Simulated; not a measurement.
# C2H6Cl2NY: results and run times by method

C2H6Cl2NY has 12 atoms, and is taken here as neutral and with spin multiplicity 3, which need not be its ground state. A run at the BHLYP/STO-3G level (66 basis functions) finished in 0.95 s, on 4 threads of an AMD EPYC 9R45 (Zen 5). Every run below took under a minute.

Neighbour distances include: Y–Cl 2.47 Å, Y–N 2.10 Å, Y–C 3.14 Å, C–N 1.44 to 1.45 Å. Single point with forces, computed with an electronic-structure code. Settings: STO-3G (66 functions); unrestricted. BHLYP took 0.95 s on 4 threads of an AMD EPYC 9R45 (Zen 5). Result: energy −4342.58459 hartree, dipole 10.42 D.

Another geometry was used too. Neighbour distances include: Y–Cl 2.39 to 2.41 Å, Y–N 2.10 Å, Y–C 2.94 to 3.03 Å, C–N 1.46 Å. Single point, computed with an electronic-structure code. Settings: def2-SVP (139 functions); unrestricted; no search from other starts; core potential. r²SCAN-D4 took 10 s on 2 threads of an Arm Neoverse V2. Result: energy −1092.86694 hartree.

The BHLYP/STO-3G run was launched with `dft run in.yaml --threads 4 --pin off --events-out ev --progress --plain --max-ram 11315MiB`.

Each time is the wall time of a single run on a host shared with other jobs, which makes it rough. The times of the program are those of a development build of December 2026. Unless noted, its times include a search for a lower state from other starts. The results hold for the settings shown, and need not be converged.
